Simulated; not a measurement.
# How long does CCSD(T) take for Bi5?

Bi5 has 5 atoms, and is taken here with a charge of −1 and with spin multiplicity 1. A run at the CCSD(T)/def2-SVPD level (160 basis functions) finished in 2.8 min, on 4 threads of an Arm Neoverse V2, building on an earlier run. Every run below took under five minutes.

Neighbour distances: Bi–Bi 2.78 to 3.11 Å. Single points, run with an electronic-structure code. Settings: no search from other starts; core potential; started from an earlier run. Hardware for each run: 4 threads of an Arm Neoverse V2.

| Method | Basis | Energy (hartree) | Correlation energy (hartree) | HOMO–LUMO gap (eV) | Wall time | Notes |
| --- | --- | --- | --- | --- | --- | --- |
| BLYP-D4 | def2-TZVPD (280 functions) | −1073.34298 | – | 0.46 | 6.5 s |  |
| PBE-D4 | def2-TZVPD (280 functions) | −1073.62772 | – | 0.50 | 6.5 s | also forces |
| r²SCAN-D4 | def2-TZVPD (280 functions) | −1073.95996 | – | 0.59 | 11 s |  |
| HF | def2-TZVPD (280 functions) | −1067.99827 | – | 5.21 | 8.5 s |  |
| PBE0-D4 | def2-TZVPD (280 functions) | −1073.48145 | – | 1.61 | 15 s |  |
| ωB97M-V | def2-TZVPD (280 functions) | −1073.08835 | – | 4.68 | 31 s |  |
| MP2 | def2-TZVPD (280 functions) | −1070.21858 | −2.22027 | – | 23 s | 20 frozen orbitals |
| CCSD(T) | def2-SVPD (160 functions) | −1068.63608 | −0.66694 | – | 2.8 min | 20 frozen orbitals |

No ratio to PBE-D4/def2-TZVPD is drawn for the higher levels, since the runs differ in settings.

The CCSD(T)/def2-SVPD run was launched with `dft run in.yaml --threads 4 --pin off --events-out ev --progress --plain --max-ram 4787MiB`.

Times are wall-clock times, each measured once on a shared host, where other jobs can slow it. The times of the program are those of a development build of December 2026. The results hold for the settings shown, and need not be converged.
